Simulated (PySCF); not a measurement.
# C2H6O3Si at 5 levels of theory: results, times and hardware

C2H6O3Si (SMILES O=CCO[SiH2]O) has 12 atoms, and is taken here as neutral and with spin multiplicity 1. An NMR calculation at the B3LYP/pcSseg-1 level (139 basis functions) needed 11 s in PySCF, on 1 thread of an Arm Neoverse V1. Every run below took under a minute.

Neighbour distances include: Si–O 1.66 to 1.68 Å, C–O 1.20 to 1.37 Å, C–C 1.50 Å, Si–H 1.48 to 1.49 Å. NMR calculations, run with PySCF 2.14.0 (with in-house routines). Settings: pcSseg-1 (139 functions); density fitting. Each one ran with 1 thread of an Arm Neoverse V1.
- BLYP: 17 s; mean C shielding 32.4 ppm, mean H shielding 26.15 ppm, HOMO–LUMO gap 4.15 eV
- PBE: 18 s; mean C shielding 37.4 ppm, mean H shielding 25.89 ppm, HOMO–LUMO gap 4.11 eV
- B3LYP: 11 s; mean C shielding 36.8 ppm, mean H shielding 26.32 ppm, HOMO–LUMO gap 6.35 eV
- PBE0: 10 s; mean C shielding 42.6 ppm, mean H shielding 26.16 ppm, HOMO–LUMO gap 6.86 eV
- WP04: 10 s; mean C shielding 30.7 ppm, mean H shielding 26.82 ppm, HOMO–LUMO gap 5.68 eV

On like hardware and at like settings, B3LYP took about 0.65 times as long as PBE. A ratio under one can come from fewer iterations or a quieter host. No ratio to PBE is drawn for PBE0 or WP04, because of possibly different loads on the hosts.

Times are wall-clock times, each measured once on a shared host, where other jobs can slow it. The results hold for the settings shown, and need not be converged.
